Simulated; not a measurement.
# C4H2FN: results and run times by method

C4H2FN (SMILES N#CC1C=C1F) has 8 atoms, and is taken here as neutral and with spin multiplicity 1. A run at the r²SCAN-D4/def2-SVP level (94 basis functions) finished in 1.2 s, on 2 threads of an Intel Xeon at 2.7 GHz. Every run below took under ten seconds.

Neighbour distances: C–F 1.31 Å, C–N 1.14 Å, C–C 1.29 to 1.54 Å, C–H 1.06 to 1.09 Å. Single points, run with an electronic-structure code. Each one ran with 2 threads of an Intel Xeon at 2.7 GHz.
- r²SCAN-D4 (def2-SVP, 94 functions; no search from other starts): 1.2 s; energy −307.69201 hartree
- HF (STO-3G, 32 functions): 0.20 s; energy −302.40541 hartree

No ratio is drawn from the two times, since the runs differ in settings.

The r²SCAN-D4/def2-SVP run was launched with `dft run input.yaml --threads 2 --pin off --max-ram 4350MiB --events-out events.jsonl --progress --plain --runs-dir runs`.

Each time is the wall time of a single run on a host shared with other jobs, which makes it rough. The times of the program are those of a development build of December 2026. Unless noted, its times include a search for a lower state from other starts. Results belong to these settings; their convergence is not shown here.
